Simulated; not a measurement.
# How long does PBE0 take for AlN?

The system is a periodic cell of composition AlN. A run at the PBE0 level (96 atoms, 1×1×1 shifted k mesh) finished in 34 s, on one NVIDIA GB300 GPU and 8 threads of an Arm Neoverse V2. Every run below took under a minute.

Cell: 96 atoms, space group P1, edges of 9.566, 11.045 and 10.206 Å, angles of 90°, 11.23 Å³ per atom. Single points with forces, populations and analysis of states, run with an electronic-structure code. Settings: plane waves to 420 eV with PAW; a 1×1×1 shifted k mesh; no spin polarisation; symmetry off. Hardware for each run: one NVIDIA GB300 GPU and 8 threads of an Arm Neoverse V2.
- PBEsol (also stress): 5.8 s; gap 3.09 eV, largest force 9.350 eV/Å
- PBE0: 34 s; gap 5.09 eV, largest force 9.573 eV/Å

No cost ratio is given, since the runs differ in settings. From PBEsol to PBE0 the gap goes from 3.09 to 5.09 eV. The forces show that the atoms are well away from equilibrium.

The PBE0 run was launched with `dft run in.yaml --threads 8 --pin off --max-ram 118750MiB --runs-dir r --events-out ev --progress --plain --backend cuda --devices 0,`.

Each time is the wall time of a single run on a host shared with other jobs, which makes it rough. Other jobs may have used the GPU too. The times of the program are those of a development build of December 2026. Gaps are read on the k mesh, which can miss the band edges. Results belong to these settings; their convergence is not shown here.
